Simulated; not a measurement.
# C7H6OS at 3 levels of theory: results, times and hardware

C7H6OS (SMILES C#Cc1ccc(OC)s1) has 15 atoms, and is taken here as neutral and with spin multiplicity 1. A run at the CCSD(T)/def2-SVP level (160 basis functions) took 86 s, on 2 threads of an Intel Xeon Platinum 8259CL (Cascade Lake).

Neighbour distances: C–S 1.76 to 1.77 Å, C–O 1.34 to 1.42 Å, C–C 1.23 to 1.42 Å, C–H 1.08 to 1.11 Å. Single points, run with an electronic-structure code. Each run used 2 threads of an Intel Xeon Platinum 8259CL (Cascade Lake).
- MP2 (def2-TZVPP, 374 functions; 13 frozen orbitals): 35 s; energy −742.50547 hartree, correlation energy −1.51369 hartree
- CCSD(T) (def2-SVP, 160 functions; 13 frozen orbitals): 86 s; energy −741.79711 hartree, correlation energy −1.33265 hartree

No cost ratio is given, since the runs differ in settings.

Another geometry was used too. Neighbour distances: C–S 1.73 to 1.75 Å, C–O 1.35 to 1.41 Å, C–C 1.20 to 1.41 Å, C–H 1.05 to 1.09 Å. Single point, computed with an electronic-structure code. Settings: def2-SVP (160 functions); no search from other starts. r²SCAN-D4 took 3.9 s on 2 threads of an Intel Xeon Platinum 8259CL (Cascade Lake). Result: energy −743.07252 hartree, HOMO–LUMO gap 3.71 eV.

The CCSD(T)/def2-SVP run was launched with `dft run input.yaml --threads 2 --pin off --max-ram 5220MiB --events-out events.jsonl --progress --plain --runs-dir runs`.

Each time is the wall time of a single run on a shared host, where other jobs can slow it. The program was a development build of December 2026, and later builds may differ in speed. Unless noted, its times include a search for a lower state from other starts. The results hold for the settings shown, and need not be converged.
